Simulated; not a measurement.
# The cost of calculations on C8H19AlO2

C8H19AlO2 has 30 atoms, and is taken here with a charge of +1 and with spin multiplicity 2. A run at the PBE0-D4/def2-TZVP level (461 basis functions) finished in 44 s, on 4 threads of an Intel Xeon Platinum 8488C (Sapphire Rapids). Every run below took under a minute.

Neighbour distances include: Al–O 2.12 to 2.15 Å, C–O 1.44 to 1.45 Å, C–C 1.53 to 1.55 Å, Al–H 1.62 to 1.63 Å. Single points, run with an electronic-structure code. Settings: def2-TZVP (461 functions); unrestricted; no search from other starts. Each one ran with 4 threads of an Intel Xeon Platinum 8488C (Sapphire Rapids).
- LDA (started from an earlier run): 7.5 s; energy −703.91529 hartree
- PBE-D4 (started from an earlier run): 13 s; energy −708.30697 hartree
- PBE0-D4: 44 s; energy −708.36689 hartree

No ratio to PBE-D4 is drawn for PBE0-D4, since the runs differ in settings.

The PBE0-D4 run was launched with `dft run in.yaml --threads 4 --pin off --events-out ev --progress --plain --max-ram 6963MiB`.

Times are wall-clock times, each measured once on a shared host, where other jobs can slow it. The times of the program are those of a development build of December 2026. The results hold for the settings shown, and need not be converged.
